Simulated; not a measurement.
The cost of calculations on C3H9MoNO

C3H9MoNO has 15 atoms, and is taken here as neutral and with spin multiplicity 1. A run at the r²SCAN-D4/def2-SVP level (146 basis functions) finished in 2.4 s, on 2 threads of an Intel Xeon 6975P-C (Granite Rapids).

Neighbour distances include: Mo–O 1.96 Å, Mo–N 2.01 Å, Mo–C 2.05 Å, C–O 1.31 Å. Single points, computed with an electronic-structure code. Hardware for each run: 2 threads of an Intel Xeon 6975P-C (Granite Rapids).

Method     Basis                     Energy (hartree)  HOMO–LUMO gap (eV)  Wall time  Notes
r²SCAN-D4  def2-SVP (146 functions)  −317.51757        1.21                2.4 s      no search from other starts; core potential
HF         STO-3G (61 functions)     −4180.91160       –                   0.70 s

No cost ratio is given, since the runs differ in settings.

The r²SCAN-D4/def2-SVP run was launched with:
    dft run input.yaml --threads 2 --pin off --max-ram 6090MiB --events-out events.jsonl --progress --plain --runs-dir runs

Times are wall-clock times, each measured once on a host shared with other jobs, which makes it rough. The program was a development build of December 2026, and later builds may differ in speed. Unless noted, its times include a search for a lower state from other starts. The results hold for the settings shown, and need not be converged.
